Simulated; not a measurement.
# B4As3P: results and run times by method

The system is a crystal of composition B4As3P. A run at the HSE06 level (8 atoms, 4×4×4 k mesh) took 1.8 min, on 4 threads of an Arm Neoverse V2.

Cell: 8 atoms, space group Amm2, edges of 3.339, 5.784 and 5.784 Å, angles of 70.5°, 90° and 90°, 13.16 Å³ per atom. Single points with forces, stress and bands on a path, run with an electronic-structure code. Settings: no spin polarisation. Each one ran with 4 threads of an Arm Neoverse V2.

| Method | Basis | k mesh | Gap (eV) | Pressure (GPa) | Largest force (eV/Å) | Wall time |
| --- | --- | --- | --- | --- | --- | --- |
| PBE | PAW, 420 eV | 8×6×6 | 1.13 | 2.0 | 0.076 | 10 s |
| r²SCAN | PAW, 500 eV | 8×6×6 | 1.30 | 0.0 | 0.004 | 14 s |
| HSE06 | PAW, 420 eV | 4×4×4 | 1.82 | −1.1 | 0.025 | 1.8 min |
| PBE0 | PAW, 420 eV | 4×4×4 | 2.51 | −1.2 | 0.025 | 1.8 min |

No ratio to PBE is drawn for r²SCAN, HSE06 or PBE0, since the runs differ in settings.

Starting cell: 8 atoms, space group Amm2, edges of 3.354, 5.810 and 5.810 Å, angles of 70.5°, 90° and 90°, 13.34 Å³ per atom. Relaxation of cell and atoms, computed with an electronic-structure code. Settings: plane waves to 500 eV with PAW; an 8×4×4 k mesh; no spin polarisation. r²SCAN took 28 s on 4 threads of an Arm Neoverse V2. Result: relaxed volume 13.16 Å³/atom, gap 1.31 eV.

The HSE06 run was launched with `dft run input.yaml --threads 4 --pin off --max-ram 6451MiB --backend cpu --events-out ev --progress --plain --runs-dir out`.

Each time is the wall time of a single run on a host shared with other jobs, which makes it rough. The times of the program are those of a development build of December 2026. Gaps are read on the k mesh, which can miss the band edges. Results belong to these settings; their convergence is not shown here.
